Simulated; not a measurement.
What PBE and CCSD(T) cost for Si2NH5O2Cl2

Si2NH5O2Cl2 (SMILES O[Si](O)(Cl)N[SiH2]Cl) has 12 atoms, and is taken here as neutral and with spin multiplicity 1. A run at the CCSD(T)/def2-TZVPP level (331 basis functions) took 8.5 s, on one NVIDIA H100 GPU and 2 threads of an AMD EPYC 7R13 (Zen 3).

Neighbour distances include: Si–Cl 2.05 to 2.07 Å, Si–O 1.62 to 1.63 Å, Si–N 1.71 to 1.72 Å, Si–H 1.47 to 1.48 Å. Single points, computed with an electronic-structure code. Each run used one NVIDIA H100 GPU and 2 threads of an AMD EPYC 7R13 (Zen 3).

Method     Basis                       Energy (hartree)  Correlation energy (hartree)  HOMO–LUMO gap (eV)  Dipole (D)  Wall time  Notes
PBE-D4     def2-TZVPP (331 functions)  −1707.13157       –                             6.33                1.64        3.1 s      also forces
r²SCAN-D4  def2-TZVPP (331 functions)  −1707.82013       –                             7.20                1.67        4.8 s      also forces
PBE0-D4    def2-TZVPP (331 functions)  −1707.26851       –                             8.65                –           4.1 s
ωB97M-V    def2-TZVPP (331 functions)  −1707.88804       –                             12.51               1.60        3.8 s      also forces
ωB97X-V    def2-TZVPP (331 functions)  −1707.73273       –                             13.03               –           3.5 s
B2PLYP     def2-TZVPP (331 functions)  −1707.39331       –                             –                   –           3.1 s      23 frozen orbitals
MP2        def2-QZVPP (601 functions)  −1705.86577       −1.41218                      –                   –           6.0 s      23 frozen orbitals
CCSD(T)    def2-TZVPP (331 functions)  −1705.80503       −1.40588                      –                   –           8.5 s      23 frozen orbitals

No ratio to PBE-D4/def2-TZVPP is drawn for the higher levels, because of different settings or a GPU on a shared host.

The CCSD(T)/def2-TZVPP run was launched with:
    dft run in.yaml --threads 2 --pin off --events-out ev --progress --plain --max-ram 22528MiB --backend cuda --devices 0, --max-vram 18GiB

Each time is the wall time of a single run on a shared host, where other jobs can slow it. Other jobs may have used the GPU too. The times of the program are those of a development build of December 2026. Unless noted, its times include a search for a lower state from other starts. The results hold for the settings shown, and need not be converged.
